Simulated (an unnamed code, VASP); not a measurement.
# How long does r²SCAN take for K2PtH4?

The system is a crystal of composition K2PtH4. A relaxation of cell and atoms at the r²SCAN+rVV10 level (7 atoms, 10×10×10 k mesh) finished in 2.2 min in the unnamed code, on 4 threads of an Arm Neoverse V2.

Starting cell: 7 atoms, space group Immm, edges of 10.061 Å, angles of 163.7°, 159.4° and 26.4°, 14.39 Å³ per atom. Relaxation of cell and atoms, run with the unnamed code. Settings: plane waves to 500 eV with PAW; a 10×10×10 k mesh; no spin polarisation. r²SCAN+rVV10 took 2.2 min on 4 threads of an Arm Neoverse V2. Result: relaxed volume 15.09 Å³/atom, no gap.

The cell is the same as at the start above. Single point with forces and stress, computed with VASP 6.6.1. Settings: plane waves to 500 eV with PAW (H, K_sv, Pt); an 8×8×8 k mesh; no spin polarisation; PBEsol. Result: no gap, pressure 0.0 GPa, largest force 0.010 eV/Å.

The r²SCAN+rVV10 run was launched with `dft run input.yaml --threads 4 --pin off --max-ram 4608MiB --backend cpu --events-out ev --progress --plain --runs-dir out`.

Times are wall-clock times, each measured once on a shared host, where other jobs can slow it. The times of the unnamed code are those of a development build of December 2026. The results hold for the settings shown, and need not be converged.
